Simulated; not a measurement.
# Timings for Ba2Se: PBE, CCSD(T) and more

Ba2Se has 3 atoms, and is taken here with a charge of +1 and with spin multiplicity 2. A run at the CCSD(T)/def2-TZVPP level (128 basis functions) needed 22 s, on 4 threads of an Arm Neoverse V1, building on an earlier run. Every run below took under a minute.

Neighbour distances: Ba–Ba 4.02 Å, Ba–Se 2.89 Å. Single points, run with an electronic-structure code. Settings: unrestricted; core potential. Each one ran with 4 threads of an Arm Neoverse V1.
- PBE-D4 (def2-TZVP, 128 functions; no search from other starts; started from an earlier run): 2.8 s; energy −2452.13656 hartree
- r²SCAN-D4 (def2-TZVP, 128 functions; no search from other starts; started from an earlier run): 6.0 s; energy −2452.46985 hartree
- PBE0-D4 (def2-TZVP, 128 functions): 3.4 s; energy −2452.17375 hartree
- CCSD(T) (def2-TZVPP, 128 functions; 9 frozen orbitals; no search from other starts; started from an earlier run): 22 s; energy −2450.65877 hartree, correlation energy −0.62100 hartree

No ratio to PBE-D4/def2-TZVP is drawn for r²SCAN-D4/def2-TZVP, PBE0-D4/def2-TZVP or CCSD(T)/def2-TZVPP, because of different settings or a start from an earlier run.

The CCSD(T)/def2-TZVPP run was launched with `dft run in.yaml --threads 4 --pin off --events-out ev --progress --plain --max-ram 3916MiB`.

Each time is the wall time of a single run on a host shared with other jobs, which makes it rough. The program was a development build of December 2026, and later builds may differ in speed. Unless noted, its times include a search for a lower state from other starts. Results belong to these settings; their convergence is not shown here.
